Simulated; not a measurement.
# CH6FKSi2: results and run times by method

CH6FKSi2 (SMILES F[SiH]([K])C[SiH3]) has 11 atoms, and is taken here as neutral and with spin multiplicity 1. A run at the r²SCAN-D4/def2-SVP level (118 basis functions) took 3.6 s, on 2 threads of an Arm Neoverse V1.

Neighbour distances include: K–Si 3.08 Å, Si–F 1.67 Å, Si–C 1.88 to 1.92 Å, Si–H 1.47 to 1.48 Å. Single points, computed with an electronic-structure code. Each one ran with 2 threads of an Arm Neoverse V1.

| Method | Basis | Energy (hartree) | Wall time | Notes |
| --- | --- | --- | --- | --- |
| r²SCAN-D4 | def2-SVP (118 functions) | −1319.98616 | 3.6 s | no search from other starts |
| HF | STO-3G (47 functions) | −1303.25478 | 0.24 s |  |

No ratio is drawn from the two times, since the runs differ in settings.

The r²SCAN-D4/def2-SVP run was launched with `dft run input.yaml --threads 2 --pin off --max-ram 4350MiB --events-out events.jsonl --progress --plain --runs-dir runs`.

Times are wall-clock times, each measured once on a shared host, where other jobs can slow it. The times of the program are those of a development build of December 2026. Unless noted, its times include a search for a lower state from other starts. Results belong to these settings; their convergence is not shown here.
